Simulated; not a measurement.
# How long does r²SCAN take for CH6InSi?

CH6InSi (SMILES [CH3][In].[SiH3]) has 9 atoms, and is taken here as neutral and with spin multiplicity 2. A run at the r²SCAN-D4/def2-SVP level (88 basis functions) finished in 1.6 s, on 2 threads of an Intel Xeon 6975P-C (Granite Rapids).

Neighbour distances: In–C 2.35 Å, Si–H 1.47 Å, C–H 1.10 Å. No bond of normal length joins CH3In and SiH3, which come within 3.06 Å. Single points, run with an electronic-structure code. Settings: unrestricted. Each one ran with 2 threads of an Intel Xeon 6975P-C (Granite Rapids).

| Method | Basis | Energy (hartree) | Wall time | Notes |
| --- | --- | --- | --- | --- |
| r²SCAN-D4 | def2-SVP (88 functions) | −521.15507 | 1.6 s | no search from other starts; core potential |
| HF | STO-3G (47 functions) | −6009.24654 | 1.6 s |  |

No cost ratio is given, since the runs differ in settings. ⟨S²⟩ of the unrestricted determinant reaches 0.93, against 0.75 for a pure spin state.

The r²SCAN-D4/def2-SVP run was launched with `dft run input.yaml --threads 2 --pin off --max-ram 4350MiB --events-out events.jsonl --progress --plain --runs-dir runs`.

Each time is the wall time of a single run on a host shared with other jobs, which makes it rough. The times of the program are those of a development build of December 2026. Unless noted, its times include a search for a lower state from other starts. The results hold for the settings shown, and need not be converged.
